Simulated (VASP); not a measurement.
# The cost of calculations on Co14Ge

The system is a supercell of composition Co14Ge. A run at the r²SCAN level (15 atoms, 4×4×2 k mesh) needed 93 min in VASP, with 1 MPI rank on an AMD EPYC (Zen 5).

Cell: 15 atoms, edges of 4.985, 4.985 and 8.065 Å, angles of 90°, 90° and 120°, 11.57 Å³ per atom. Single points with forces, stress and populations, run with VASP 6.6.1. Settings: a 4×4×2 k mesh; spin-polarised.

| Method | Basis | Gap (eV) | Pressure (GPa) | Largest force (eV/Å) | Net moment (μB) | Wall time | Hardware |
| --- | --- | --- | --- | --- | --- | --- | --- |
| PBE | PAW (Co, Ge_d), 520 eV | none | −1.5 | 0.024 | 21.69 | 23 min | 1 MPI rank, AMD EPYC (Zen 5) |
| PBEsol | PAW (Co, Ge_d), 520 eV | none | −10.6 | 0.103 | 21.64 | 29 min | 1 MPI rank, Intel Xeon |
| r²SCAN | PAW (Co, Ge_d), 580 eV | none | −3.2 | 0.388 | 25.04 | 93 min | 1 MPI rank, AMD EPYC (Zen 5) |

No ratio to PBE is drawn for r²SCAN, since the runs differ in settings. The time of r²SCAN includes a first step with PBE, which took 24 min.

Each step of the r²SCAN run was launched with `mpirun -np 1 vasp_std > vasp.out`.

Each time is the wall time of a single run on a shared host, where other jobs can slow it. Results belong to these settings; their convergence is not shown here.
